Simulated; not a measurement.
# Sn4H8: results and run times by method

Sn4H8 has 12 atoms, and is taken here with a charge of +1 and with spin multiplicity 2. A run at the RPA@HF/def2-SVP level (144 basis functions) took 11 s, on 4 threads of an Arm Neoverse V2.

Neighbour distances: Sn–Sn 2.83 to 2.93 Å, Sn–H 1.74 to 2.00 Å. Single points, computed with an electronic-structure code. Settings: core potential.
- PBE-D4 (def2-TZVP, 248 functions; unrestricted; no search from other starts; started from an earlier run): 8.5 s on 4 threads of an Arm Neoverse V1; energy −861.71170 hartree
- r²SCAN-D4 (def2-TZVP, 248 functions; unrestricted; no search from other starts; started from an earlier run): 21 s on 4 threads of an Arm Neoverse V1; energy −862.04549 hartree
- PBE0-D4 (def2-TZVP, 248 functions; unrestricted; no search from other starts): 28 s on 4 threads of an Arm Neoverse V1; energy −861.75109 hartree
- RPA@HF (def2-SVP, 144 functions; 16 frozen orbitals; restricted open-shell): 11 s on 4 threads of an Arm Neoverse V2; energy −858.29570 hartree, correlation energy −0.54777 hartree

No ratio to PBE-D4/def2-TZVP is drawn for r²SCAN-D4/def2-TZVP, PBE0-D4/def2-TZVP or RPA@HF/def2-SVP, because of different hardware or settings or a start from an earlier run.

The RPA@HF/def2-SVP run was launched with `dft run in.yaml --threads 4 --pin off --events-out ev --progress --plain --max-ram 4787MiB`.

Each time is the wall time of a single run on a host shared with other jobs, which makes it rough. The times of the program are those of a development build of December 2026. Unless noted, its times include a search for a lower state from other starts. The results hold for the settings shown, and need not be converged.
